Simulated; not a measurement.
# How long does HSE06 take for C10H12CoF6O6?

C10H12CoF6O6 has 35 atoms, and is taken here with a charge of +1 and with spin multiplicity 5, which need not be its ground state. A run at the HSE06-D4/def2-TZVP level (799 basis functions) needed 19 s, on one NVIDIA H100 GPU and 2 threads of an AMD EPYC 7R13 (Zen 3), building on an earlier run.

Neighbour distances include: Co–O 2.01 to 2.19 Å, C–F 1.34 to 1.36 Å, C–O 1.28 Å, C–C 1.40 to 1.54 Å. Single points, run with an electronic-structure code. Settings: def2-TZVP (799 functions); unrestricted; no search from other starts; density fitting. Each one ran with one NVIDIA H100 GPU and 2 threads of an AMD EPYC 7R13 (Zen 3).

| Method | Energy (hartree) | Wall time | Notes |
| --- | --- | --- | --- |
| BLYP-D4 | −2821.86264 | 13 s | started from an earlier run |
| PBE-D4 | −2820.26154 | 16 s | started from an earlier run |
| r²SCAN-D4 | −2821.30350 | 26 s | started from an earlier run |
| HSE06-D4 | −2820.16674 | 19 s | started from an earlier run |
| PBE0-D4 | −2820.23745 | 26 s |  |
| r²SCANh-D4 | −2821.18748 | 25 s | started from an earlier run |

No ratio to PBE-D4 is drawn for the higher levels, because of different settings or a start from an earlier run.

The HSE06-D4 run was launched with `dft run in.yaml --threads 2 --pin off --events-out ev --progress --plain --max-ram 22528MiB --backend cuda --devices 0, --max-vram 18GiB`.

Times are wall-clock times, each measured once on a shared host, where other jobs can slow it. Other jobs may have used the GPU too. The times of the program are those of a development build of December 2026. Results belong to these settings; their convergence is not shown here.
